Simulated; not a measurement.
Timings for C2H6InN: PBE, MP2 and more

C2H6InN has 10 atoms, and is taken here as neutral and with spin multiplicity 3, which need not be its ground state. A run at the MP2/def2-SVP level (98 basis functions) needed 3.4 s, on 4 threads of an Arm Neoverse V2. Every run below took under a minute.

Neighbour distances: In–C 2.40 Å, C–N 1.17 to 1.41 Å, In–H 1.74 Å, C–H 1.10 Å. Single points, computed with an electronic-structure code. Settings: unrestricted; no search from other starts; core potential. Hardware for each run: 4 threads of an Arm Neoverse V2.

Method     Basis                      Energy (hartree)  Correlation energy (hartree)  Wall time  Notes
PBE-D4     def2-TZVP (179 functions)  −324.31212        –                             4.0 s      started from an earlier run
r²SCAN-D4  def2-TZVP (179 functions)  −324.46777        –                             15 s       started from an earlier run
PBE0-D4    def2-TZVP (179 functions)  −324.30765        –                             10 s
MP2        def2-SVP (98 functions)    −323.01955        −0.53843                      3.4 s      no frozen orbitals; also forces

No ratio to PBE-D4/def2-TZVP is drawn for r²SCAN-D4/def2-TZVP, PBE0-D4/def2-TZVP or MP2/def2-SVP, because of different settings or a start from an earlier run.

The MP2/def2-SVP run was launched with:
    dft run in.yaml --threads 4 --pin off --events-out ev --progress --plain --max-ram 3916MiB

Times are wall-clock times, each measured once on a shared host, where other jobs can slow it. The times of the program are those of a development build of December 2026. The results hold for the settings shown, and need not be converged.
